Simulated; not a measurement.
# How long does CCSD(T) take for KGeSiH3?

KGeSiH3 has 6 atoms, and is taken here as neutral and with spin multiplicity 1. A run at the CCSD(T)/def2-TZVPP level (165 basis functions) took 93 s, on 2 threads of an Intel Xeon at 2.5 GHz (Skylake/Cascade Lake).

Neighbour distances include: K–Ge 3.29 Å, Ge–Si 2.32 Å, K–Si 3.41 Å, Ge–H 1.66 Å. Single points, run with an electronic-structure code. Each one ran with 2 threads of an Intel Xeon at 2.5 GHz (Skylake/Cascade Lake).
- PBE0 (def2-TZVPD, 160 functions; also forces): 15 s; energy −2967.66091 hartree, HOMO–LUMO gap 3.20 eV, dipole 9.52 D
- CCSD(T) (def2-TZVPP, 165 functions; 19 frozen orbitals): 93 s; energy −2965.78404 hartree, correlation energy −0.60603 hartree

No cost ratio is given, since the runs differ in settings.

The CCSD(T)/def2-TZVPP run was launched with `dft run input.yaml --threads 2 --pin off --max-ram 4350MiB --events-out events.jsonl --progress --plain --runs-dir runs`.

Times are wall-clock times, each measured once on a host shared with other jobs, which makes it rough. The times of the program are those of a development build of December 2026. Unless noted, its times include a search for a lower state from other starts. The results hold for the settings shown, and need not be converged.
